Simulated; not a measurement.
# SnN2H4F2 at 3 levels of theory: results, times and hardware

SnN2H4F2 (SMILES N[NH][SnH]([F])[F]) has 9 atoms, and is taken here as neutral and with spin multiplicity 1. A run at the CCSD(T)/def2-SVP level (102 basis functions) needed 15 s, on 2 threads of an Arm Neoverse V1. Every run below took under a minute.

Neighbour distances include: Sn–F 1.93 to 1.94 Å, Sn–N 2.01 Å, N–N 1.40 Å, Sn–H 1.70 Å. Single points, computed with an electronic-structure code. Settings: core potential. Each one ran with 2 threads of an Arm Neoverse V1.
- MP2 (def2-TZVPP, 230 functions; 8 frozen orbitals): 5.7 s; energy −524.86095 hartree, correlation energy −1.25147 hartree
- CCSD(T) (def2-SVP, 102 functions; 8 frozen orbitals): 15 s; energy −524.07451 hartree, correlation energy −0.87474 hartree

No cost ratio is given, since the runs differ in settings.

Another geometry was used too. Neighbour distances include: Sn–F 2.13 to 2.15 Å, Sn–N 2.47 Å, N–N 1.29 Å, Sn–H 2.11 Å. Single point, computed with an electronic-structure code. Settings: def2-SVP (102 functions); no search from other starts; core potential. r²SCAN-D4 took 2.1 s on 2 threads of an Arm Neoverse V1. Result: energy −525.53455 hartree, HOMO–LUMO gap 1.64 eV.

The CCSD(T)/def2-SVP run was launched with `dft run input.yaml --threads 2 --pin off --max-ram 5220MiB --events-out events.jsonl --progress --plain --runs-dir runs`.

Times are wall-clock times, each measured once on a shared host, where other jobs can slow it. The program was a development build of December 2026, and later builds may differ in speed. Unless noted, its times include a search for a lower state from other starts. Results belong to these settings; their convergence is not shown here.
